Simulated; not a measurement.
# The cost of calculations on C20H13F3O2S2

C20H13F3O2S2 has 40 atoms, and is taken here with a charge of −1 and with spin multiplicity 2. A run at the RPA@PBE0/def2-TZVP level (927 basis functions) needed 20 s, on one NVIDIA H100 GPU and 2 threads of an AMD EPYC 7R13 (Zen 3). Every run below took under a minute.

Neighbour distances include: C–S 1.77 to 1.85 Å, C–F 1.34 to 1.35 Å, C–O 1.23 to 1.27 Å, C–C 1.39 to 1.55 Å. No bond of normal length joins C2F3O2 and C18H13S2, which come within 2.36 Å. Single points, computed with an electronic-structure code. Settings: def2-TZVP (927 functions); unrestricted; no search from other starts; density fitting. Hardware for each run: one NVIDIA H100 GPU and 2 threads of an AMD EPYC 7R13 (Zen 3).
- BLYP-D4 (started from an earlier run): 8.0 s; energy −2016.59244 hartree
- PBE-D4 (started from an earlier run): 8.5 s; energy −2015.14128 hartree
- PBE0-D4: 15 s; energy −2015.22729 hartree

No ratio to PBE-D4 is drawn for PBE0-D4, since the runs differ in settings. The highest filled level lies above zero in at least one run, where the extra charge is then held only by the finite basis.

Another geometry was used too. Neighbour distances include: C–S 1.98 to 2.07 Å, C–F 1.50 to 1.51 Å, C–O 1.38 to 1.43 Å, C–C 1.56 to 1.74 Å. No bond of normal length joins C2F3O2 and C18H13S2, which come within 2.65 Å. The geometry need not be a minimum. Single point, computed with an electronic-structure code. Settings: def2-TZVP (927 functions); unrestricted; no search from other starts; density fitting. RPA@PBE0 (35 frozen orbitals) took 20 s on one NVIDIA H100 GPU and 2 threads of an AMD EPYC 7R13 (Zen 3). Result: energy −2014.22273 hartree, correlation energy −6.83456 hartree.

Neighbour distances at the start include: C–S 1.77 to 1.85 Å, C–F 1.34 to 1.35 Å, C–O 1.23 to 1.27 Å, C–C 1.39 to 1.55 Å. No bond of normal length joins C2F3O2 and C18H13S2, which come within 2.36 Å. Geometry optimisation, run with an electronic-structure code. Settings: def2-SVP (451 functions); unrestricted; no search from other starts; density fitting. r²SCAN-D4 took 54 s on one NVIDIA H100 GPU and 2 threads of an AMD EPYC 7R13 (Zen 3). Result: energy −2014.50371 hartree.

The highest filled level lies above zero in at least one run, where the extra charge is then held only by the finite basis.

The RPA@PBE0/def2-TZVP run was launched with `dft run in.yaml --threads 2 --pin off --events-out ev --progress --plain --max-ram 20480MiB --backend cuda --devices 0, --max-vram 18GiB`.

Times are wall-clock times, each measured once on a host shared with other jobs, which makes it rough. Other jobs may have used the GPU too. The times of the program are those of a development build of December 2026. Results belong to these settings; their convergence is not shown here.
